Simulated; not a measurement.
The cost of calculations on TaHCl

TaHCl has 3 atoms, and is taken here as neutral and with spin multiplicity 6, which need not be its ground state. A run at the CCSD(T)/def2-QZVPP level (181 basis functions) needed 54 s, on one NVIDIA H100 GPU and 2 threads of an AMD EPYC 7R13 (Zen 3).

Neighbour distances: Ta–Cl 2.31 Å, Ta–H 1.86 Å. Single points, run with an electronic-structure code. Settings: unrestricted; core potential.

Method    Basis                       Energy (hartree)  Correlation energy (hartree)  Wall time  Hardware                                            Notes
PBE       def2-SVP (55 functions)     −517.31035        –                             14 s       1 thread, Intel Xeon 6975P-C (Granite Rapids)
r²SCAN    def2-SVP (55 functions)     −517.47965        –                             33 s       1 thread, Intel Xeon 6975P-C (Granite Rapids)
HF        def2-SVP (55 functions)     −516.20831        –                             1.3 s      1 thread, Intel Xeon 6975P-C (Granite Rapids)
B3LYP     def2-SVP (55 functions)     −517.49999        –                             7.0 s      1 thread, Intel Xeon 6975P-C (Granite Rapids)
PBE0      def2-SVP (55 functions)     −517.30939        –                             4.0 s      1 thread, Intel Xeon 6975P-C (Granite Rapids)
ωB97M-V   def2-SVP (55 functions)     −517.34558        –                             13 s       1 thread, Intel Xeon 6975P-C (Granite Rapids)
B2PLYP    def2-SVP (55 functions)     −517.11962        –                             5.5 s      1 thread, Intel Xeon 6975P-C (Granite Rapids)       9 frozen orbitals
RPA@PBE   def2-SVP (55 functions)     −516.54877        −0.38647                      12 s       1 thread, Intel Xeon 6975P-C (Granite Rapids)       9 frozen orbitals
CCSD(T)   def2-SVP (55 functions)     −516.42095        −0.21265                      14 s       1 thread, Intel Xeon 6975P-C (Granite Rapids)       9 frozen orbitals
CCSD(T)   def2-QZVPP (181 functions)  −516.72578        −0.32509                      54 s       1 × NVIDIA H100 + 2 threads, AMD EPYC 7R13 (Zen 3)  9 frozen orbitals
CCSDT(Q)  def2-SVP (55 functions)     −516.42227        −0.21396                      55 s       1 thread, Intel Xeon 6975P-C (Granite Rapids)       9 frozen orbitals

No ratio to PBE/def2-SVP is drawn for the higher levels, because of different hardware or settings or searches for a lower state. CCSDT(Q)/def2-SVP lies 1.32 millihartree below CCSD(T)/def2-SVP.

The CCSD(T)/def2-QZVPP run was launched with:
    dft run in.yaml --threads 2 --pin off --events-out ev --progress --plain --max-ram 24576MiB --backend cuda --devices 0, --max-vram 18GiB

Each time is the wall time of a single run on a shared host, where other jobs can slow it. Other jobs may have used the GPU too. The program was a development build of December 2026, and later builds may differ in speed. Unless noted, its times include a search for a lower state from other starts. Results belong to these settings; their convergence is not shown here.
